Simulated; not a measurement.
# TaMn at 2 levels of theory: results, times and hardware

The system is a crystal of composition TaMn. A run at the r²SCAN level (12 atoms, 6×6×4 k mesh) needed 7.2 min, on 1 thread of an Arm Neoverse N1. Every run below took under ten minutes.

Starting cell: 4 atoms, space group P6_3/mmc, edges of 3.014, 3.014 and 7.651 Å, angles of 90°, 90° and 120°, 15.05 Å³ per atom. Relaxation of cell and atoms, computed with an electronic-structure code. Settings: plane waves to 420 eV with PAW; an 18×18×6 k mesh; no spin polarisation. PBE took 73 s on 1 thread of an Intel Xeon Platinum 8488C (Sapphire Rapids). Result: relaxed volume 15.03 Å³/atom, no gap.

Another cell: 12 atoms, space group P6_3/mmc, edges of 5.038, 5.038 and 8.060 Å, angles of 90°, 90° and 120°, 14.77 Å³ per atom. Single point with forces, stress and populations, run with an electronic-structure code. Settings: plane waves to 500 eV with PAW; a 6×6×4 k mesh; spin-polarised. r²SCAN took 7.2 min on 1 thread of an Arm Neoverse N1. Result: no gap, pressure 1.9 GPa, largest force 0.602 eV/Å, net moment 10.34 μB.

The forces show that the atoms are well away from equilibrium.

The r²SCAN run was launched with `dft run input.yaml --threads 1 --pin off --max-ram 2560MiB --backend cpu --events-out ev --progress --plain --runs-dir out`.

Times are wall-clock times, each measured once on a shared host, where other jobs can slow it. The times of the program are those of a development build of December 2026. With spin, its times can include a search for a lower state. Some runs may not have reached the lowest state. Results belong to these settings; their convergence is not shown here.
